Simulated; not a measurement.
# CdS2 at 2 levels of theory: results, times and hardware

The system is a crystal of composition CdS2. A relaxation of cell and atoms at the r²SCAN level (3 atoms, 6×6×6 k mesh) finished in 7.9 s, on 1 thread of an AMD EPYC 9B45 (Zen 5). Every run below took under ten seconds.

Starting cell: 3 atoms, space group P6/mmm, edges of 4.522, 4.522 and 3.570 Å, angles of 90°, 90° and 120°, 21.08 Å³ per atom. Relaxation of cell and atoms, computed with an electronic-structure code. Settings: plane waves to 500 eV with PAW; a 6×6×6 k mesh; no spin polarisation. r²SCAN took 7.9 s on 1 thread of an AMD EPYC 9B45 (Zen 5). Result: relaxed volume 19.56 Å³/atom, no gap.

Starting cell: 3 atoms, space group P6/mmm, edges of 4.420, 4.420 and 3.496 Å, angles of 90°, 90° and 120°, 19.72 Å³ per atom. Relaxation of cell and atoms, computed with an electronic-structure code. Settings: plane waves to 420 eV with PAW; a 6×6×6 k mesh; no spin polarisation. PBE took 6.1 s on 1 thread of an Arm Neoverse V1. Result: relaxed volume 19.91 Å³/atom, no gap.

The r²SCAN run was launched with `dft run input.yaml --threads 1 --pin off --max-ram 2560MiB --backend cpu --events-out ev --progress --plain --runs-dir out`.

Times are wall-clock times, each measured once on a shared host, where other jobs can slow it. The program was a development build of December 2026, and later builds may differ in speed. Results belong to these settings; their convergence is not shown here.
